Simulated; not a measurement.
# Timings for Si2H7OCl: PBE, CCSD(T) and more

Si2H7OCl has 11 atoms, and is taken here as neutral and with spin multiplicity 1. A run at the CCSD(T)/def2-TZVPP level (255 basis functions) needed 3.1 min, on 4 threads of an Intel Xeon at 2.5 GHz. Every run below took under five minutes.

Neighbour distances include: Si–Cl 2.26 Å, Si–Si 2.33 Å, Si–O 2.02 Å, Si–H 1.49 to 1.52 Å. The geometry comes from a search for a transition state. Single points, run with an electronic-structure code. Each run used 4 threads of an Intel Xeon at 2.5 GHz.

| Method | Basis | Energy (hartree) | Correlation energy (hartree) | HOMO–LUMO gap (eV) | Wall time | Notes |
| --- | --- | --- | --- | --- | --- | --- |
| BLYP-D4 | def2-TZVPP (255 functions) | −1118.67613 | – | – | 10 s |  |
| PBE-D4 | def2-TZVPP (255 functions) | −1118.12426 | – | – | 11 s |  |
| B97M-V | def2-TZVPP (255 functions) | −1118.40569 | – | – | 26 s |  |
| r²SCAN-D4 | def2-TZVPP (255 functions) | −1118.57451 | – | – | 15 s |  |
| HF | STO-3G (39 functions) | −1103.68414 | – | – | 1.2 s |  |
| B3LYP-D4 | def2-TZVPP (255 functions) | −1118.77387 | – | – | 15 s |  |
| PBE0-D4 | def2-TZVPP (255 functions) | −1118.22226 | – | 6.56 | 16 s |  |
| ωB97M-V | def2-TZVPP (255 functions) | −1118.58668 | – | – | 22 s |  |
| B2PLYP | def2-TZVPP (255 functions) | −1118.26508 | – | – | 16 s | 16 frozen orbitals |
| MP2 | def2-QZVPP (477 functions) | −1117.18756 | −0.78096 | – | 73 s | 16 frozen orbitals |
| RPA@PBE | def2-TZVPP (255 functions) | −1117.56170 | −1.25133 | – | 12 s | 16 frozen orbitals |
| CCSD(T) | def2-TZVPP (255 functions) | −1117.18041 | −0.80843 | – | 3.1 min | 16 frozen orbitals |

At the same numerical settings on the same kind of machine, B2PLYP/def2-TZVPP took about 0.72 times as long as ωB97M-V/def2-TZVPP, RPA@PBE/def2-TZVPP about 0.56 times and CCSD(T)/def2-TZVPP about 8.7 times. A ratio under one can come from fewer iterations or a quieter host. No ratio to ωB97M-V/def2-TZVPP is drawn for MP2/def2-QZVPP, since the runs differ in settings.

The CCSD(T)/def2-TZVPP run was launched with `dft run in.yaml --threads 4 --pin off --events-out ev --progress --plain --max-ram 9574MiB`.

Each time is the wall time of a single run on a shared host, where other jobs can slow it. The program was a development build of December 2026, and later builds may differ in speed. Unless noted, its times include a search for a lower state from other starts. The results hold for the settings shown, and need not be converged.
